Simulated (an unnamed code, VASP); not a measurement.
# Tl2GeSe4: PBEsol and r²SCAN

The system is a crystal of composition Tl2GeSe4. A relaxation of cell and atoms at the r²SCAN+rVV10 level (7 atoms, 6×6×6 k mesh) took 3.1 min in the unnamed code, on 4 threads of an Arm Neoverse V1.

Starting cell: 7 atoms, space group I-42m, edges of 7.161 Å, angles of 131.7°, 131.7° and 70.7°, 28.67 Å³ per atom. Relaxation of cell and atoms, computed with the unnamed code. Further output: fields on a grid. Settings: plane waves to 500 eV with PAW; a 6×6×6 k mesh; no spin polarisation. r²SCAN+rVV10 took 3.1 min on 4 threads of an Arm Neoverse V1. Result: relaxed volume 29.87 Å³/atom, no gap.

The cell is the same as at the start above. Single point with forces and stress, computed with VASP 6.6.1. Settings: plane waves to 500 eV with PAW (Ge_d, Se, Tl_d); a 6×6×6 k mesh; no spin polarisation; PBEsol. Result: no gap, pressure 0.0 GPa, largest force 0.005 eV/Å.

The r²SCAN+rVV10 run was launched with `dft run input.yaml --threads 4 --pin off --max-ram 4608MiB --backend cpu --events-out ev --progress --plain --runs-dir out`.

Each time is the wall time of a single run on a host shared with other jobs, which makes it rough. The times of the unnamed code are those of a development build of December 2026. Results belong to these settings; their convergence is not shown here.
